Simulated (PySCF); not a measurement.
# What ωB97X-D and PBE0 cost for C2HF2O3S

C2HF2O3S (SMILES O=S(=O)([O-])C(F)=CF) has 9 atoms, and is taken here with a charge of −1 and with spin multiplicity 1. An NMR calculation at the PBE0/pcSseg-1 level (148 basis functions) finished in 18 s in PySCF, on 1 thread of an Arm Neoverse V1. Every run below took under a minute.

Neighbour distances include: S–O 1.45 to 1.46 Å, C–S 1.85 Å, C–F 1.34 to 1.37 Å, C–C 1.31 Å. NMR calculations with field gradients, run with PySCF 2.14.0 (with in-house routines). Settings: density fitting. Each run used 1 thread of an Arm Neoverse V1.

| Method | Basis | Mean C shielding (ppm) | Mean H shielding (ppm) | HOMO–LUMO gap (eV) | Wall time | Notes |
| --- | --- | --- | --- | --- | --- | --- |
| PBE0 | pcSseg-1 (148 functions) | 33.6 | 24.28 | 7.09 | 18 s | also fields on a grid |
| ωB97X-D | ANO-RCC-VDZP (121 functions) | 39.7 | 24.24 | 11.60 | 31 s | continuum solvent, tetrahydrofuran |

No ratio is drawn from the two times, since the runs differ in settings.

Times are wall-clock times, each measured once on a shared host, where other jobs can slow it. Results belong to these settings; their convergence is not shown here.
